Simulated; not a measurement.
# AlBNH4Cl: results and run times by method

AlBNH4Cl (SMILES B=[NH+][AlH2-][Cl]) has 8 atoms, and is taken here as neutral and with spin multiplicity 1. A run at the r²SCAN-D4/def2-SVP level (84 basis functions) finished in 1.8 s, on 2 threads of an Intel Xeon Platinum 8259CL (Cascade Lake). Every run below took under ten seconds.

Neighbour distances include: Al–Cl 2.04 Å, Al–N 2.15 Å, B–N 1.26 Å, Al–H 1.55 Å. Single points, run with an electronic-structure code. Each one ran with 2 threads of an Intel Xeon Platinum 8259CL (Cascade Lake).

| Method | Basis | Energy (hartree) | HOMO–LUMO gap (eV) | Wall time | Notes |
| --- | --- | --- | --- | --- | --- |
| r²SCAN-D4 | def2-SVP (84 functions) | −784.31149 | 4.18 | 1.8 s | no search from other starts |
| HF | STO-3G (32 functions) | −774.11578 | – | 0.22 s |  |

No ratio is drawn from the two times, since the runs differ in settings.

The r²SCAN-D4/def2-SVP run was launched with `dft run input.yaml --threads 2 --pin off --max-ram 4350MiB --events-out events.jsonl --progress --plain --runs-dir runs`.

Each time is the wall time of a single run on a shared host, where other jobs can slow it. The program was a development build of December 2026, and later builds may differ in speed. Unless noted, its times include a search for a lower state from other starts. The results hold for the settings shown, and need not be converged.
